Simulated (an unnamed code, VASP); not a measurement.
# ErTlSe2: results and run times by method

The system is a crystal of composition ErTlSe2. A run at the r²SCAN level (4 atoms, 4×4×4 k mesh) needed 2.2 h in VASP, with 1 MPI rank on an AMD EPYC (Zen 5).

Cell: 4 atoms, space group R-3m, edges of 8.093 Å, angles of 29.6°, 28.56 Å³ per atom. Single point with forces, stress, populations and fields on a grid, run with VASP 6.6.1. Settings: plane waves to 800 eV with PAW (Er, Se, Tl_d); a 4×4×4 k mesh; spin-polarised. r²SCAN took 2.2 h with 1 MPI rank on an AMD EPYC (Zen 5). Result: gap 0.03 eV, pressure 0.4 GPa, largest force 0.053 eV/Å, net moment 2.97 μB.

The time of r²SCAN includes a first step with PBE, which took 56 min.

The cell is the same as above. Single point with forces, stress and fields on a grid, run with the unnamed code. Settings: plane waves to 420 eV with PAW; an 8×8×8 k mesh; no spin polarisation; PBE. Result: no gap, pressure 1.0 GPa, largest force 0.178 eV/Å.

Each step of the r²SCAN run was launched with `mpirun -np 1 vasp_std > vasp.out`.

Times are wall-clock times, each measured once on a shared host, where other jobs can slow it. Gaps are read on the k mesh, which can miss the band edges. Some runs may not have reached the lowest state. The results hold for the settings shown, and need not be converged.
